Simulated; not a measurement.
How long does CCSDT(Q) take for GaAlHS?

GaAlHS has 4 atoms, and is taken here with a charge of +1 and with spin multiplicity 5, which need not be its ground state. A run at the CCSDT(Q)/cc-pVDZ level (68 basis functions) needed 3.4 min, on 1 thread of an Arm Neoverse N1. Every run below took under five minutes.

Neighbour distances: Ga–Al 2.33 Å, Al–S 2.19 Å, S–H 1.35 Å. Single points, computed with an electronic-structure code. Hardware for each run: 1 thread of an Arm Neoverse N1.

Method         Basis                   Energy (hartree)  Correlation energy (hartree)  Wall time  Notes
BLYP           cc-pVDZ (68 functions)  −2565.71363       –                             11 s       unrestricted
PBE            cc-pVDZ (68 functions)  −2565.04583       –                             8.0 s      unrestricted
r²SCAN         cc-pVDZ (68 functions)  −2565.58008       –                             20 s       unrestricted; also forces
HF             cc-pVDZ (68 functions)  −2562.91606       –                             10 s       unrestricted
B3LYP          cc-pVDZ (68 functions)  −2565.72312       –                             8.0 s      unrestricted
CAM-B3LYP      cc-pVDZ (68 functions)  −2565.75618       –                             10 s       unrestricted
PBE0           cc-pVDZ (68 functions)  −2565.14064       –                             10 s       unrestricted; also forces
B2PLYP         cc-pVDZ (68 functions)  −2564.96434       –                             11 s       24 frozen orbitals; unrestricted
RPA@PBE        cc-pVDZ (68 functions)  −2563.24416       −0.36484                      11 s       24 frozen orbitals; unrestricted
MRCISD+Q(6,6)  STO-3G (37 functions)   −2533.72437       –                             17 s       frozen core; restricted open-shell
CCSD(T)        cc-pVDZ (68 functions)  −2563.13722       −0.22116                      15 s       24 frozen orbitals; unrestricted; no search from other starts; also forces
CCSDT(Q)       cc-pVDZ (68 functions)  −2563.13954       −0.22347                      3.4 min    24 frozen orbitals; unrestricted

No ratio to PBE/cc-pVDZ is drawn for the higher levels, because of different settings or searches for a lower state.

The CCSDT(Q)/cc-pVDZ run was launched with:
    dft run in.yaml --threads 1 --pin off --events-out ev --progress --plain --max-ram 2393MiB

Each time is the wall time of a single run on a shared host, where other jobs can slow it. The program was a development build of December 2026, and later builds may differ in speed. Unless noted, its times include a search for a lower state from other starts. The results hold for the settings shown, and need not be converged.
